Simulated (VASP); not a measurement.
Timings for CoSn3: PBE, r²SCAN and more

The system is a crystal of composition CoSn3. A relaxation of cell and atoms at the r²SCAN level (4 atoms, 6×6×6 k mesh) needed 8.3 min in VASP, with 4 MPI ranks on a virtual AMD Turin.

Starting cell: 4 atoms, space group Pm-3m, edges of 4.256 Å, angles of 90°, 19.27 Å³ per atom. Relaxations of cell and atoms, computed with VASP 6.6.1. Further output: populations. Settings: plane waves to 600 eV with PAW (Co, Sn_d); a 6×6×6 k mesh; spin-polarised.

Method  Relaxed volume (Å³/atom)  Gap (eV)  Net moment (μB)  Wall time  Hardware
PBE     22.21                     none      0.00             7.7 min    1 MPI rank, Intel Xeon Platinum 8488C (Sapphire Rapids)
PBEsol  21.01                     none      0.00             6.0 min    1 MPI rank, AMD EPYC (Zen 5)
r²SCAN  22.68                     none      1.99             8.3 min    4 MPI ranks, virtual AMD Turin

No ratio to PBE is drawn for r²SCAN, since the runs differ in hardware and settings. The cell relaxes to 22.68 Å³ per atom with r²SCAN, against 22.21 with PBE. The time of r²SCAN includes a first step with PBE, which took 56 s. A busy host probably lengthened the run of r²SCAN.

Each step of the r²SCAN run was launched with:
    mpirun -np 4 vasp_std > vasp.out

Each time is the wall time of a single run on a shared host, where other jobs can slow it. Results belong to these settings; their convergence is not shown here.
